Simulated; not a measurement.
What r²SCAN and CCSD(T) cost for C5H6ClNO

C5H6ClNO (SMILES COc1cc(Cl)c[nH]1) has 14 atoms, and is taken here as neutral and with spin multiplicity 1. A run at the CCSD(T)/def2-SVP level (146 basis functions) took 74 s, on 2 threads of an Arm Neoverse V2. Every run below took under five minutes.

Neighbour distances include: C–Cl 1.73 Å, C–O 1.35 to 1.41 Å, C–N 1.37 to 1.39 Å, C–C 1.38 to 1.43 Å. Single points, run with an electronic-structure code. Each one ran with 2 threads of an Arm Neoverse V2.

Method   Basis                       Energy (hartree)  Correlation energy (hartree)  Wall time  Notes
MP2      def2-TZVPP (343 functions)  −783.17366        −1.43012                      20 s       12 frozen orbitals
CCSD(T)  def2-SVP (146 functions)    −782.45592        −1.23525                      74 s       12 frozen orbitals

No cost ratio is given, since the runs differ in settings.

Another geometry was used too. Neighbour distances include: C–Cl 1.71 Å, C–O 1.36 to 1.41 Å, C–N 1.36 to 1.37 Å, C–C 1.37 to 1.42 Å. Single point, computed with an electronic-structure code. Settings: def2-SVP (146 functions); no search from other starts. r²SCAN-D4 took 4.2 s on 2 threads of an Arm Neoverse V2. Result: energy −783.70070 hartree, HOMO–LUMO gap 5.26 eV.

The CCSD(T)/def2-SVP run was launched with:
    dft run input.yaml --threads 2 --pin off --max-ram 5220MiB --events-out events.jsonl --progress --plain --runs-dir runs

Times are wall-clock times, each measured once on a shared host, where other jobs can slow it. The times of the program are those of a development build of December 2026. Unless noted, its times include a search for a lower state from other starts. The results hold for the settings shown, and need not be converged.
